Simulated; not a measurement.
# How long does PBE0 take for CH3Cl3NNb?

CH3Cl3NNb has 9 atoms, and is taken here with a charge of −1 and with spin multiplicity 2. A run at the PBE0-D4/def2-TZVPD level (279 basis functions) took 2.1 min, on 4 threads of an Arm Neoverse V1. Every run below took under five minutes.

Neighbour distances: Nb–Cl 2.31 Å, Nb–N 1.74 Å, C–N 1.42 Å, C–H 1.11 Å. Single points, run with an electronic-structure code. Settings: def2-TZVPD (279 functions); unrestricted; no search from other starts; core potential. Each one ran with 4 threads of an Arm Neoverse V1.

| Method | Energy (hartree) | Wall time | Notes |
| --- | --- | --- | --- |
| PBE-D4 | −1531.96838 | 20 s | started from an earlier run |
| PBE0-D4 | −1532.04413 | 2.1 min |  |
| r²SCAN0-D4 | −1532.43391 | 2.8 min | started from an earlier run |

No ratio to PBE-D4 is drawn for PBE0-D4 or r²SCAN0-D4, because of different settings or a start from an earlier run. The highest filled level lies above zero in at least one run, where the extra charge is then held only by the finite basis.

The PBE0-D4 run was launched with `dft run in.yaml --threads 4 --pin off --events-out ev --progress --plain --max-ram 4787MiB`.

Times are wall-clock times, each measured once on a shared host, where other jobs can slow it. The program was a development build of December 2026, and later builds may differ in speed. Results belong to these settings; their convergence is not shown here.
